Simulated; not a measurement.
# AlSiH3SeF at 4 levels of theory: results, times and hardware

AlSiH3SeF (SMILES [F][Al][Se][SiH3]) has 7 atoms, and is taken here as neutral and with spin multiplicity 2. A run at the CCSD(T)/def2-SVP level (97 basis functions) took 21 s, on 2 threads of an Arm Neoverse V2.

Neighbour distances: Si–Se 2.32 Å, Al–Se 2.36 Å, Al–F 1.67 Å, Si–H 1.48 to 1.49 Å. Single points, run with an electronic-structure code. Settings: unrestricted. Hardware for each run: 2 threads of an Arm Neoverse V2.
- PBE0 (def2-TZVPD, 210 functions; also forces): 15 s; energy −3034.67295 hartree, dipole 0.77 D
- MP2 (def2-TZVPP, 205 functions; 20 frozen orbitals): 6.9 s; energy −3032.76629 hartree, correlation energy −0.69946 hartree
- CCSD(T) (def2-SVP, 97 functions; 20 frozen orbitals): 21 s; energy −3032.05347 hartree, correlation energy −0.60413 hartree

No ratio to PBE0/def2-TZVPD is drawn for MP2/def2-TZVPP or CCSD(T)/def2-SVP, since the runs differ in settings.

Another geometry was used too. Neighbour distances: Si–Se 2.30 Å, Al–Se 2.38 Å, Al–F 1.66 Å, Si–H 1.46 Å. Single point, run with an electronic-structure code. Settings: def2-SVP (97 functions); unrestricted; no search from other starts. r²SCAN-D4 took 2.9 s on 2 threads of an Arm Neoverse V2. Result: energy −3034.57871 hartree.

The CCSD(T)/def2-SVP run was launched with `dft run input.yaml --threads 2 --pin off --max-ram 4350MiB --events-out events.jsonl --progress --plain --runs-dir runs`.

Times are wall-clock times, each measured once on a host shared with other jobs, which makes it rough. The times of the program are those of a development build of December 2026. Unless noted, its times include a search for a lower state from other starts. The results hold for the settings shown, and need not be converged.
